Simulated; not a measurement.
The cost of calculations on WH4O5

WH4O5 has 10 atoms, and is taken here with a charge of +1 and with spin multiplicity 2. A run at the CCSD(T)/def2-SVP level (122 basis functions) took 2.0 min, on 4 threads of an Arm Neoverse V2, building on an earlier run. Every run below took under five minutes.

Neighbour distances: W–O 1.87 to 1.93 Å, O–O 1.47 Å, W–H 1.72 Å, O–H 0.97 Å. Single points, run with an electronic-structure code. Settings: unrestricted; no search from other starts; core potential. Each run used 4 threads of an Arm Neoverse V2.

Method   Basis                      Energy (hartree)  Correlation energy (hartree)  Wall time  Notes
PBE-D4   def2-TZVP (219 functions)  −445.19199        –                             4.8 s      started from an earlier run
PBE0-D4  def2-TZVP (219 functions)  −445.08110        –                             9.5 s
ωB97X-V  def2-TZVP (219 functions)  −445.30968        –                             16 s       started from an earlier run
CCSD(T)  def2-SVP (122 functions)   −443.68534        −1.36331                      2.0 min    5 frozen orbitals; started from an earlier run

No ratio to PBE-D4/def2-TZVP is drawn for PBE0-D4/def2-TZVP, ωB97X-V/def2-TZVP or CCSD(T)/def2-SVP, because of different settings or a start from an earlier run. The T1 diagnostic reaches 0.046, so coupled cluster is less dependable here than usual.

The CCSD(T)/def2-SVP run was launched with:
    dft run in.yaml --threads 4 --pin off --events-out ev --progress --plain --max-ram 4787MiB

Each time is the wall time of a single run on a shared host, where other jobs can slow it. The times of the program are those of a development build of December 2026. Results belong to these settings; their convergence is not shown here.
